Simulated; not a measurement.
# SiSbPF: results and run times by method

SiSbPF (SMILES F[Si]1=[P][Sb-]1) has 4 atoms, and is taken here with a charge of −1 and with spin multiplicity 3, which need not be its ground state. A run at the CCSD(T)/def2-SVPD level (103 basis functions) finished in 2.6 min, on 1 thread of an AMD EPYC (Zen 3). Every run below took under five minutes.

Neighbour distances: Sb–P 2.58 Å, Si–Sb 2.52 Å, Si–P 2.18 Å, Si–F 1.70 Å. Single points, run with an electronic-structure code. Settings: unrestricted; core potential. Hardware for each run: 1 thread of an AMD EPYC (Zen 3).

| Method | Basis | Energy (hartree) | Correlation energy (hartree) | Wall time | Notes |
| --- | --- | --- | --- | --- | --- |
| MP2 | def2-TZVPPD (192 functions) | −969.36105 | −0.83713 | 56 s | 15 frozen orbitals |
| CCSD(T) | def2-SVPD (103 functions) | −968.73720 | −0.56113 | 2.6 min | 15 frozen orbitals |

No cost ratio is given, since the runs differ in settings.

Another geometry was used too. Neighbour distances: Sb–P 2.36 Å, Si–Sb 2.68 Å, Si–P 2.33 Å, Si–F 1.73 Å. Single point, computed with an electronic-structure code. Settings: def2-TZVPD (182 functions); unrestricted; core potential. PBE0 took 70 s on 1 thread of an AMD EPYC (Zen 3). Result: energy −970.76327 hartree.

The CCSD(T)/def2-SVPD run was launched with `dft run input.yaml --threads 1 --pin off --max-ram 2610MiB --events-out events.jsonl --progress --plain --runs-dir runs`.

Times are wall-clock times, each measured once on a shared host, where other jobs can slow it. The program was a development build of December 2026, and later builds may differ in speed. Unless noted, its times include a search for a lower state from other starts. The results hold for the settings shown, and need not be converged.
